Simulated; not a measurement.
The cost of calculations on Au4Cu

Au4Cu has 5 atoms, and is taken here with a charge of −1 and with spin multiplicity 1. A run at the RPA@PBE/def2-TZVPD level (220 basis functions) finished in 15 s, on 4 threads of an Arm Neoverse V1, building on an earlier run. Every run below took under a minute.

Neighbour distances: Au–Au 2.56 to 2.78 Å, Au–Cu 2.35 Å. Single points, computed with an electronic-structure code. Settings: def2-TZVPD (220 functions); no search from other starts; core potential; started from an earlier run. Each one ran with 4 threads of an Arm Neoverse V1.

Method     Energy (hartree)  Correlation energy (hartree)  HOMO–LUMO gap (eV)  Wall time  Notes
PBE-D4     −2183.63577       –                             1.63                5.5 s      also forces
r²SCAN-D4  −2183.91307       –                             1.88                11 s
B3LYP-D4   −2183.95084       –                             2.70                9.5 s
HSE06-D4   −2183.41649       –                             2.30                8.5 s
PBE0-D4    −2183.41962       –                             2.98                9.0 s
MP2        −2180.49120       −2.26408                      –                   8.5 s      9 frozen orbitals
RPA@PBE    −2180.89083       −2.80687                      –                   15 s       9 frozen orbitals

No ratio to PBE-D4 is drawn for the higher levels, since the runs differ in settings.

The RPA@PBE run was launched with:
    dft run in.yaml --threads 4 --pin off --events-out ev --progress --plain --max-ram 4787MiB

Times are wall-clock times, each measured once on a host shared with other jobs, which makes it rough. The program was a development build of December 2026, and later builds may differ in speed. Results belong to these settings; their convergence is not shown here.
